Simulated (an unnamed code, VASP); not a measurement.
# BeGeSb2 at 2 levels of theory: results, times and hardware

The system is a crystal of composition BeGeSb2. A relaxation of cell and atoms at the r²SCAN+rVV10 level (8 atoms, 6×6×6 k mesh) needed 1.8 min in the unnamed code, on 2 threads of an AMD EPYC 7R13 (Zen 3).

Starting cell: 8 atoms, space group I4_1/amd, edges of 6.679 Å, angles of 130.6°, 130.6° and 72.4°, 20.96 Å³ per atom. Relaxation of cell and atoms, computed with the unnamed code. Settings: plane waves to 500 eV with PAW; a 6×6×6 k mesh; no spin polarisation. r²SCAN+rVV10 took 1.8 min on 2 threads of an AMD EPYC 7R13 (Zen 3). Result: relaxed volume 21.25 Å³/atom, no gap.

The cell is the same as at the start above. Single point with forces, stress and fields on a grid, computed with VASP 6.6.1. Settings: plane waves to 600 eV with PAW (Be, Ge_d, Sb); a 6×6×6 k mesh; no spin polarisation; PBEsol. Result: no gap, pressure 0.2 GPa, largest force 0.017 eV/Å.

The r²SCAN+rVV10 run was launched with `dft run input.yaml --threads 2 --pin off --max-ram 29491MiB --backend cpu --events-out ev --progress --plain --runs-dir out`.

Times are wall-clock times, each measured once on a host shared with other jobs, which makes it rough. The times of the unnamed code are those of a development build of December 2026. Results belong to these settings; their convergence is not shown here.
